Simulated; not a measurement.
# What r²SCAN and MP2 cost for CH5NO3

CH5NO3 (SMILES NC(O)(O)O) has 10 atoms, and is taken here as neutral and with spin multiplicity 1. A run at the MP2/def2-TZVPP level (225 basis functions) took 9.3 s, on 2 threads of an Intel Xeon at 2.5 GHz (Skylake/Cascade Lake). Every run below took under a minute.

Neighbour distances: C–O 1.39 to 1.40 Å, C–N 1.44 Å, O–H 0.97 Å, N–H 1.02 Å. Single points, computed with an electronic-structure code. Each one ran with 2 threads of an Intel Xeon at 2.5 GHz (Skylake/Cascade Lake).

| Method | Basis | Energy (hartree) | Correlation energy (hartree) | HOMO–LUMO gap (eV) | Dipole (D) | Wall time | Notes |
| --- | --- | --- | --- | --- | --- | --- | --- |
| PBE0 | def2-TZVPD (239 functions) | −321.35045 | – | 8.11 | 1.08 | 14 s | also forces |
| MP2 | def2-TZVPP (225 functions) | −321.07271 | −1.10083 | – | – | 9.3 s | 5 frozen orbitals |
| CCSD(T) | def2-SVP (95 functions) | −320.49964 | −0.91628 | – | – | 14 s | 5 frozen orbitals |

No ratio to PBE0/def2-TZVPD is drawn for MP2/def2-TZVPP or CCSD(T)/def2-SVP, since the runs differ in settings.

Another geometry was used too. Neighbour distances: C–O 1.37 to 1.39 Å, C–N 1.43 Å, O–H 0.96 Å, N–H 1.01 Å. Single point, computed with an electronic-structure code. Settings: def2-SVP (95 functions); no search from other starts. r²SCAN-D4 took 2.5 s on 2 threads of an Intel Xeon at 2.5 GHz (Skylake/Cascade Lake). Result: energy −321.14412 hartree.

The MP2/def2-TZVPP run was launched with `dft run input.yaml --threads 2 --pin off --max-ram 4350MiB --events-out events.jsonl --progress --plain --runs-dir runs`.

Each time is the wall time of a single run on a shared host, where other jobs can slow it. The program was a development build of December 2026, and later builds may differ in speed. Unless noted, its times include a search for a lower state from other starts. The results hold for the settings shown, and need not be converged.
